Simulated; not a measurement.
How long does CCSD(T) take for C3HB?

C3HB (SMILES B1[C]2[C][C]12) has 5 atoms, and is taken here as neutral and with spin multiplicity 3, which need not be its ground state. A run at the CCSD(T)/def2-TZVPP level (138 basis functions) took 54 s, on 2 threads of an Intel Xeon at 2.5 GHz (Skylake/Cascade Lake).

Neighbour distances: C–C 1.37 to 1.48 Å, B–C 1.50 Å, B–H 1.17 Å. Single point, computed with an electronic-structure code. Settings: def2-TZVPP (138 functions); unrestricted. CCSD(T) (4 frozen orbitals) took 54 s on 2 threads of an Intel Xeon at 2.5 GHz (Skylake/Cascade Lake). Result: energy −139.20044 hartree, correlation energy −0.53783 hartree.

Another geometry was used too. Neighbour distances: C–C 1.43 to 1.49 Å, B–C 1.49 Å, B–H 1.18 Å. Single point, computed with an electronic-structure code. Settings: def2-TZVPD (157 functions); unrestricted. PBE0 took 6.9 s on 2 threads of an Intel Xeon at 2.5 GHz (Skylake/Cascade Lake). Result: energy −139.35385 hartree.

The CCSD(T)/def2-TZVPP run was launched with:
    dft run input.yaml --threads 2 --pin off --max-ram 4350MiB --events-out events.jsonl --progress --plain --runs-dir runs

Each time is the wall time of a single run on a host shared with other jobs, which makes it rough. The program was a development build of December 2026, and later builds may differ in speed. Unless noted, its times include a search for a lower state from other starts. Results belong to these settings; their convergence is not shown here.
